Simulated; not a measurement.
C2H2FNO at 2 levels of theory: results, times and hardware

C2H2FNO has 7 atoms, and is taken here with a charge of −1 and with spin multiplicity 2. A run at the ωB97X/def2-TZVPD level (209 basis functions) finished in 64 s, on 2 threads of an Arm Neoverse V1. Every run below took under five minutes.

Neighbour distances include: C–F 1.13 Å, C–O 1.33 Å, C–N 1.19 Å, C–C 1.44 Å. The geometry need not be a minimum. Single point with forces, run with an electronic-structure code. Settings: def2-TZVPD (209 functions); restricted open-shell. ωB97X took 64 s on 2 threads of an Arm Neoverse V1. Result: energy −307.07000 hartree.

Another geometry was used too. Neighbour distances include: C–F 1.41 Å, C–O 1.41 Å, C–N 1.29 Å, C–C 1.37 Å. The geometry need not be a minimum. Single point, computed with an electronic-structure code. Settings: STO-3G (27 functions); unrestricted. BHLYP-D3(BJ) took 0.85 s on 2 threads of an Arm Neoverse V1. Result: energy −302.63605 hartree.

The ωB97X/def2-TZVPD run was launched with:
    dft run in.yaml --threads 2 --pin off --events-out ev --progress --plain --max-ram 4352MiB

Times are wall-clock times, each measured once on a shared host, where other jobs can slow it. The program was a development build of December 2026, and later builds may differ in speed. Unless noted, its times include a search for a lower state from other starts. Results belong to these settings; their convergence is not shown here.
